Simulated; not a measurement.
# The cost of calculations on Mg31SnS32

The system is a supercell of composition Mg31SnS32 with a charge of +2 per cell. A run at the HSE06 level (64 atoms, 1×1×1 shifted k mesh) needed 14 s, on one NVIDIA GB200 GPU and 8 threads of an Arm Neoverse V2. Every run below took under a minute.

Cell: 64 atoms, edges of 10.364 Å, angles of 90°, 17.39 Å³ per atom. Single point with forces, populations and analysis of states, computed with an electronic-structure code. Settings: plane waves to 420 eV with PAW; a 1×1×1 shifted k mesh; no spin polarisation; symmetry off. HSE06 took 14 s on one NVIDIA GB200 GPU and 8 threads of an Arm Neoverse V2. Result: gap 2.39 eV, largest force 0.162 eV/Å.

Another structure of this composition, at the start: 64 atoms, edges of 11.303 Å, angles of 90°, 22.56 Å³ per atom. Relaxation of the atoms, run with an electronic-structure code. Further output: populations. Settings: plane waves to 420 eV with PAW; a 1×1×1 shifted k mesh; no spin polarisation; symmetry off. PBEsol took 5.5 s on one NVIDIA GB300 GPU and 8 threads of an Arm Neoverse V2. Result: gap 2.28 eV.

The HSE06 run was launched with `dft run in.yaml --threads 8 --pin off --max-ram 118750MiB --runs-dir r --events-out ev --progress --plain --backend cuda --devices 0, --max-vram 170GiB`.

Each time is the wall time of a single run on a shared host, where other jobs can slow it. Other jobs may have used the GPU too. The program was a development build of December 2026, and later builds may differ in speed. Gaps lie between the cell's highest filled and lowest empty level on the k mesh. Results belong to these settings; their convergence is not shown here.
